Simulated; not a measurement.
# What PBEsol and HSE06 cost for Be32Se31

The system is a supercell of composition Be32Se31. A run at the HSE06 level (63 atoms, 1×1×1 shifted k mesh) needed 20 s, on one NVIDIA GB200 GPU and 8 threads of an Arm Neoverse V2. Every run below took under a minute.

Cell: 63 atoms, edges of 10.258 Å, angles of 90°, 17.13 Å³ per atom. Single point with forces, populations and analysis of states, computed with an electronic-structure code. Settings: plane waves to 420 eV with PAW; a 1×1×1 shifted k mesh; no spin polarisation; symmetry off. HSE06 took 20 s on one NVIDIA GB200 GPU and 8 threads of an Arm Neoverse V2. Result: gap 3.21 eV, largest force 0.051 eV/Å.

Starting cell: 63 atoms, edges of 10.258 Å, angles of 90°, 17.13 Å³ per atom. Its atoms' positions may differ from those above. Relaxation of the atoms, run with an electronic-structure code. Further output: populations. Settings: plane waves to 420 eV with PAW; a 1×1×1 shifted k mesh; no spin polarisation; symmetry off. PBEsol took 2.9 s on one NVIDIA GB200 GPU and 8 threads of an Arm Neoverse V2. Result: gap 2.49 eV.

The HSE06 run was launched with `dft run in.yaml --threads 8 --pin off --max-ram 118750MiB --runs-dir r --events-out ev --progress --plain --backend cuda --devices 0, --max-vram 170GiB`.

Times are wall-clock times, each measured once on a shared host, where other jobs can slow it. Other jobs may have used the GPU too. The times of the program are those of a development build of December 2026. Gaps lie between the cell's highest filled and lowest empty level on the k mesh. The results hold for the settings shown, and need not be converged.
